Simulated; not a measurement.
How long does CCSD(T) take for ZnGaGeH3?

ZnGaGeH3 has 6 atoms, and is taken here as neutral and with spin multiplicity 1. A run at the CCSD(T)/def2-TZVP level (162 basis functions) needed 2.0 min, on 2 threads of an Arm Neoverse V2. Every run below took under five minutes.

Neighbour distances include: Ga–Ge 2.29 Å, Zn–Ge 2.45 Å, Zn–Ga 2.85 Å, Ge–H 1.69 Å. Single points, run with an electronic-structure code. Each run used 2 threads of an Arm Neoverse V2.

Method   Basis                       Energy (hartree)  Correlation energy (hartree)  HOMO–LUMO gap (eV)  Dipole (D)  Wall time  Notes
PBE0     def2-TZVPD (186 functions)  −5782.27322       –                             4.32                1.34        11 s       also forces
CCSD(T)  def2-TZVP (162 functions)   −5779.23710       −1.11614                      –                   –           2.0 min    23 frozen orbitals

No ratio is drawn from the two times, since the runs differ in settings.

The CCSD(T)/def2-TZVP run was launched with:
    dft run input.yaml --threads 2 --pin off --max-ram 4350MiB --events-out events.jsonl --progress --plain --runs-dir runs

Each time is the wall time of a single run on a host shared with other jobs, which makes it rough. The times of the program are those of a development build of December 2026. Unless noted, its times include a search for a lower state from other starts. The results hold for the settings shown, and need not be converged.
